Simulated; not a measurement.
# Timings for CrNCl3: PBE, RPA@PBE and more

CrNCl3 has 5 atoms, and is taken here as neutral and with spin multiplicity 1. A run at the RPA@PBE/def2-TZVP level (187 basis functions) took 1.6 s, on 4 threads of an AMD EPYC 9B45 (Zen 5), building on an earlier run. Every run below took under ten seconds.

Neighbour distances: Cr–Cl 2.11 Å, Cr–N 1.47 Å. Single points, run with an electronic-structure code. Settings: no search from other starts. Each one ran with 4 threads of an AMD EPYC 9B45 (Zen 5).

| Method | Basis | Energy (hartree) | Correlation energy (hartree) | HOMO–LUMO gap (eV) | Wall time | Notes |
| --- | --- | --- | --- | --- | --- | --- |
| LDA | def2-TZVP (187 functions) | −2472.92385 | – | 2.23 | 0.50 s | started from an earlier run |
| PBE-D4 | def2-TZVP (187 functions) | −2479.19744 | – | 2.29 | 0.75 s | started from an earlier run |
| B97M-V | def2-TZVP (187 functions) | −2479.37642 | – | 2.57 | 2.3 s | started from an earlier run |
| r²SCAN-D4 | def2-TZVP (187 functions) | −2479.87443 | – | 2.52 | 1.5 s | started from an earlier run |
| HF | 6-31G (75 functions) | −2475.83170 | – | 11.57 | 0.35 s |  |
| BHLYP-D4 | def2-TZVP (187 functions) | −2479.81942 | – | 6.76 | 1.6 s | started from an earlier run |
| PBE0-D4 | def2-TZVP (187 functions) | −2479.23595 | – | 4.47 | 1.2 s | started from an earlier run |
| ωB97X-V | def2-TZVP (187 functions) | −2479.58134 | – | 8.94 | 3.0 s | started from an earlier run |
| PBE-QIDH | def2-TZVP (187 functions) | −2478.87327 | – | – | 2.0 s | 21 frozen orbitals; started from an earlier run |
| RPA@PBE | def2-TZVP (187 functions) | −2478.12648 | −2.09676 | – | 1.6 s | 21 frozen orbitals; started from an earlier run |

No ratio to PBE-D4/def2-TZVP is drawn for the higher levels, because of a start from an earlier run.

The RPA@PBE/def2-TZVP run was launched with `dft run in.yaml --threads 4 --pin off --events-out ev --progress --plain --max-ram 3916MiB`.

Each time is the wall time of a single run on a shared host, where other jobs can slow it. The program was a development build of December 2026, and later builds may differ in speed. The results hold for the settings shown, and need not be converged.
